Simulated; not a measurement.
Timings for C3H9NOSi2: r²SCAN, CCSD(T) and more

C3H9NOSi2 (SMILES C=C[SiH2]N([SiH3])C=O) has 16 atoms, and is taken here as neutral and with spin multiplicity 1. A run at the CCSD(T)/def2-SVP level (151 basis functions) needed 51 s, on 2 threads of an Arm Neoverse V2. Every run below took under a minute.

Neighbour distances include: Si–N 1.77 to 1.80 Å, Si–C 1.86 Å, C–O 1.22 Å, C–N 1.38 Å. Single points, run with an electronic-structure code. Hardware for each run: 2 threads of an Arm Neoverse V2.

Method   Basis                       Energy (hartree)  Correlation energy (hartree)  Wall time  Notes
MP2      def2-TZVPP (365 functions)  −827.34461        −1.16314                      18 s       15 frozen orbitals
CCSD(T)  def2-SVP (151 functions)    −826.73031        −1.04340                      51 s       15 frozen orbitals

No cost ratio is given, since the runs differ in settings.

Another geometry was used too. Neighbour distances include: Si–N 1.74 to 1.79 Å, Si–C 1.88 Å, C–O 1.21 Å, C–N 1.33 Å. Single point, run with an electronic-structure code. Settings: def2-SVP (151 functions); no search from other starts. r²SCAN-D4 took 3.9 s on 2 threads of an Arm Neoverse V2. Result: energy −828.15168 hartree, HOMO–LUMO gap 5.20 eV.

The CCSD(T)/def2-SVP run was launched with:
    dft run input.yaml --threads 2 --pin off --max-ram 5220MiB --events-out events.jsonl --progress --plain --runs-dir runs

Each time is the wall time of a single run on a host shared with other jobs, which makes it rough. The times of the program are those of a development build of December 2026. Unless noted, its times include a search for a lower state from other starts. Results belong to these settings; their convergence is not shown here.
